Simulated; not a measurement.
How long does CCSD(T) take for C4H3F5?

C4H3F5 (SMILES FC1CC(F)(F)C1(F)F) has 12 atoms, and is taken here as neutral and with spin multiplicity 1. A run at the CCSD(T)/def2-TZVPP level (321 basis functions) needed 15 s, on one NVIDIA H100 GPU and 2 threads of an AMD EPYC 7R13 (Zen 3). Every run below took under a minute.

Neighbour distances: C–F 1.33 to 1.36 Å, C–C 1.53 to 1.55 Å, C–H 1.09 Å. Single points, computed with an electronic-structure code. Hardware for each run: one NVIDIA H100 GPU and 2 threads of an AMD EPYC 7R13 (Zen 3).

Method     Basis                       Energy (hartree)  Correlation energy (hartree)  HOMO–LUMO gap (eV)  Dipole (D)  Wall time  Notes
LDA        def2-TZVPP (321 functions)  −649.15020        –                             6.69                –           7.0 s
revPBE-D4  def2-TZVPP (321 functions)  −653.51139        –                             6.81                –           9.5 s
B97M-V     def2-TZVPP (321 functions)  −653.52288        –                             7.66                –           7.5 s
r²SCAN-D4  def2-TZVPP (321 functions)  −653.41068        –                             7.51                2.30        10 s       also forces
HSE06-D4   def2-TZVPP (321 functions)  −653.02635        –                             8.78                –           7.5 s
PBE0-D4    def2-TZVPP (321 functions)  −653.05492        –                             9.57                –           7.6 s
ωB97X-V    def2-TZVPP (321 functions)  −653.49561        –                             14.27               –           7.0 s
B2PLYP     def2-TZVPP (321 functions)  −653.29655        –                             –                   –           8.0 s      9 frozen orbitals
MP2        def2-QZVPP (603 functions)  −652.72018        −2.03474                      –                   –           8.0 s      9 frozen orbitals
RPA@PBE    def2-TZVPP (321 functions)  −653.38942        −2.84152                      –                   –           15 s       9 frozen orbitals
CCSD(T)    def2-TZVPP (321 functions)  −652.61780        −1.95985                      –                   –           15 s       9 frozen orbitals

No ratio to LDA/def2-TZVPP is drawn for the higher levels, because of different settings or a GPU on a shared host.

The CCSD(T)/def2-TZVPP run was launched with:
    dft run in.yaml --threads 2 --pin off --events-out ev --progress --plain --max-ram 32768MiB --backend cuda --devices 0, --max-vram 18GiB

Each time is the wall time of a single run on a shared host, where other jobs can slow it. Other jobs may have used the GPU too. The times of the program are those of a development build of December 2026. Unless noted, its times include a search for a lower state from other starts. The results hold for the settings shown, and need not be converged.
